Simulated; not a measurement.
# What PBE and CCSD(T) cost for GeHSClF2

GeHSClF2 (SMILES [F][Ge]([F])([SH])[Cl]) has 6 atoms, and is taken here as neutral and with spin multiplicity 3, which need not be its ground state. A run at the CCSD(T)/def2-SVP level (101 basis functions) took 4.7 min, on 1 thread of an Arm Neoverse V1.

Neighbour distances: Ge–Cl 2.11 Å, Ge–S 2.17 Å, Ge–F 1.71 Å, S–H 1.35 Å. Single points, computed with an electronic-structure code. Settings: unrestricted. Hardware for each run: 1 thread of an Arm Neoverse V1.

| Method | Basis | Energy (hartree) | Correlation energy (hartree) | Wall time | Notes |
| --- | --- | --- | --- | --- | --- |
| PBE | def2-SVP (101 functions) | −3134.08687 | – | 28 s |  |
| revPBE | def2-SVP (101 functions) | −3134.55587 | – | 27 s |  |
| r²SCAN | def2-SVP (101 functions) | −3134.80395 | – | 66 s |  |
| HF | def2-SVP (101 functions) | −3131.10100 | – | 26 s |  |
| B3LYP | 6-31G* (105 functions) | −3135.38528 | – | 44 s |  |
| PBE0 | def2-SVP (101 functions) | −3134.19845 | – | 44 s |  |
| MP2 | def2-SVP (101 functions) | −3131.93995 | −0.83895 | 24 s | 21 frozen orbitals |
| CCSD(T) | def2-SVP (101 functions) | −3131.98516 | −0.88416 | 4.7 min | 21 frozen orbitals |

No ratio to PBE/def2-SVP is drawn for the higher levels, because of different settings or searches for a lower state. MP2/def2-SVP gives 95 % of the correlation energy of CCSD(T)/def2-SVP.

The CCSD(T)/def2-SVP run was launched with `dft run job.yaml --threads 1 --pin off --max-ram 2610MiB --events-out events.jsonl --progress --plain --runs-dir runs`.

Each time is the wall time of a single run on a shared host, where other jobs can slow it. The times of the program are those of a development build of December 2026. Unless noted, its times include a search for a lower state from other starts. The results hold for the settings shown, and need not be converged.
